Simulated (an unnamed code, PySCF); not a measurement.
C4H9BO at 4 levels of theory: results, times and hardware

C4H9BO (SMILES BOC=CCC) has 15 atoms, and is taken here as neutral and with spin multiplicity 1. A run at the CCSD(T)/def2-SVP level (129 basis functions) finished in 32 s in the unnamed code, on 2 threads of an Intel Xeon at 2.7 GHz.

Neighbour distances include: C–O 1.37 Å, B–O 1.35 Å, C–C 1.33 to 1.53 Å, C–H 1.10 to 1.11 Å. Single points, run with the unnamed code. Hardware for each run: 2 threads of an Intel Xeon at 2.7 GHz.

Method   Basis                       Energy (hartree)  Correlation energy (hartree)  Wall time  Notes
MP2      def2-TZVPP (312 functions)  −257.37498        −1.00675                      14 s       6 frozen orbitals
CCSD(T)  def2-SVP (129 functions)    −256.99282        −0.91362                      32 s       6 frozen orbitals

No cost ratio is given, since the runs differ in settings.

Another geometry was used too. Neighbour distances include: C–O 1.36 Å, B–O 1.33 Å, C–C 1.33 to 1.53 Å, C–H 1.08 to 1.09 Å. NMR calculation with field gradients, computed with PySCF 2.14.0 (with in-house routines). Settings: pcSseg-1 (147 functions); density fitting; PBE0. Result: mean C shielding 107.1 ppm, mean H shielding 28.28 ppm, HOMO–LUMO gap 6.51 eV.

Neighbour distances include: C–O 1.36 Å, B–O 1.33 Å, C–C 1.33 to 1.53 Å, C–H 1.08 to 1.09 Å. Single point, computed with the unnamed code. Settings: def2-SVP (129 functions); no search from other starts. r²SCAN-D4 took 2.7 s on 2 threads of an Intel Xeon at 2.7 GHz. Result: energy −257.56817 hartree.

The CCSD(T)/def2-SVP run was launched with:
    dft run input.yaml --threads 2 --pin off --max-ram 4350MiB --events-out events.jsonl --progress --plain --runs-dir runs

Each time is the wall time of a single run on a host shared with other jobs, which makes it rough. The times of the unnamed code are those of a development build of December 2026. Unless noted, its times include a search for a lower state from other starts. Results belong to these settings; their convergence is not shown here.
